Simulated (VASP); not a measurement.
What PBE and HSE06 cost for NdN

The system is a crystal of composition NdN. A relaxation of cell and atoms at the HSE06 level (2 atoms, 5×5×5 k mesh) finished in 39 min in VASP, with 4 MPI ranks on an Intel Xeon Platinum 8559C (Emerald Rapids).

Starting cell: 2 atoms, space group Fm-3m, edges of 3.629 Å, angles of 60°, 16.90 Å³ per atom. Relaxations of cell and atoms, computed with VASP 6.6.1. Further output: populations. Settings: plane waves to 600 eV with PAW (N, Nd); spin-polarised.

Method  k mesh    Relaxed volume (Å³/atom)  Gap (eV)  Net moment (μB)  Wall time  Hardware                                                  Notes
PBE+U   12×12×12  17.16                     none      2.99             7.5 min    1 MPI rank, Intel Xeon Platinum 8375C (Ice Lake)          U = 6 eV on Nd
r²SCAN  7×7×7     16.70                     0.01      3.00             15 min     1 MPI rank, Intel Xeon Platinum 8259CL (Cascade Lake)
HSE06   5×5×5     16.70                     0.81      3.00             39 min     4 MPI ranks, Intel Xeon Platinum 8559C (Emerald Rapids)
PBE0    5×5×5     16.70                     1.51      3.00             39 min     4 MPI ranks, Intel Xeon Platinum 8488C (Sapphire Rapids)

No ratio to PBE+U is drawn for r²SCAN, HSE06 or PBE0, since the runs differ in hardware and settings. The times of HSE06 and PBE0 include a first relaxation with PBE, which took 86 s and 95 s. A busy host probably lengthened the run of PBE0.

Each step of the HSE06 run was launched with:
    mpirun -np 4 vasp_std > vasp.out

Each time is the wall time of a single run on a shared host, where other jobs can slow it. Gaps are read on the k mesh, which can miss the band edges. Some runs may not have reached the lowest state. The results hold for the settings shown, and need not be converged.
